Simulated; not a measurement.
What LDA and PBE-QIDH cost for CH3BOTe

CH3BOTe has 7 atoms, and is taken here with a charge of +1 and with spin multiplicity 2. A run at the PBE-QIDH/x2c-TZVPPall level (195 basis functions) needed 16 s, on 2 threads of an Arm Neoverse V2. Every run below took under a minute.

Neighbour distances include: C–Te 2.19 Å, B–Te 2.16 Å, C–O 1.42 Å, B–O 1.36 Å. Single points, computed with an electronic-structure code. Settings: unrestricted. Hardware for each run: 2 threads of an Arm Neoverse V2.

Method    Basis                         Energy (hartree)  Wall time  Notes
LDA       def2-TZVPD (200 functions)    −406.18912        4.1 s      core potential; also forces
PBE-QIDH  x2c-TZVPPall (195 functions)  −6932.58925       16 s       21 frozen orbitals

No ratio is drawn from the two times, since the runs differ in settings.

Another geometry was used too. Neighbour distances include: C–Te 2.16 Å, B–Te 2.06 Å, C–O 1.58 Å, B–O 1.31 Å. The geometry need not be a minimum. Single point with forces, computed with an electronic-structure code. Settings: STO-3G (45 functions); unrestricted. revPBE0-D3(BJ)-ATM took 1.7 s on 2 threads of an Arm Neoverse V2. Result: energy −6687.02715 hartree.

The PBE-QIDH/x2c-TZVPPall run was launched with:
    dft run in.yaml --threads 2 --pin off --events-out ev --progress --plain --max-ram 4352MiB

Each time is the wall time of a single run on a host shared with other jobs, which makes it rough. The times of the program are those of a development build of December 2026. Unless noted, its times include a search for a lower state from other starts. Results belong to these settings; their convergence is not shown here.
